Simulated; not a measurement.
# The cost of calculations on Pb3O4

Pb3O4 has 7 atoms, and is taken here as neutral and with spin multiplicity 1. A run at the PBE0-D4/def2-TZVP level (274 basis functions) took 14 s, on 4 threads of an Intel Xeon at 2.5 GHz. Every run below took under a minute.

Neighbour distances: Pb–Pb 3.40 Å, Pb–O 2.06 to 2.47 Å, O–O 1.28 Å. Single points, computed with an electronic-structure code. Settings: def2-TZVP (274 functions); no search from other starts; core potential. Each run used 4 threads of an Intel Xeon at 2.5 GHz.
- PBE-D4 (started from an earlier run): 8.0 s; energy −879.51319 hartree, HOMO–LUMO gap 0.35 eV
- r²SCAN-D4 (started from an earlier run): 13 s; energy −879.81839 hartree, HOMO–LUMO gap 0.55 eV
- PBE0-D4: 14 s; energy −879.35225 hartree, HOMO–LUMO gap 1.79 eV

No ratio to PBE-D4 is drawn for r²SCAN-D4 or PBE0-D4, because of different settings or a start from an earlier run.

The PBE0-D4 run was launched with `dft run in.yaml --threads 4 --pin off --events-out ev --progress --plain --max-ram 4787MiB`.

Each time is the wall time of a single run on a shared host, where other jobs can slow it. The times of the program are those of a development build of December 2026. The results hold for the settings shown, and need not be converged.
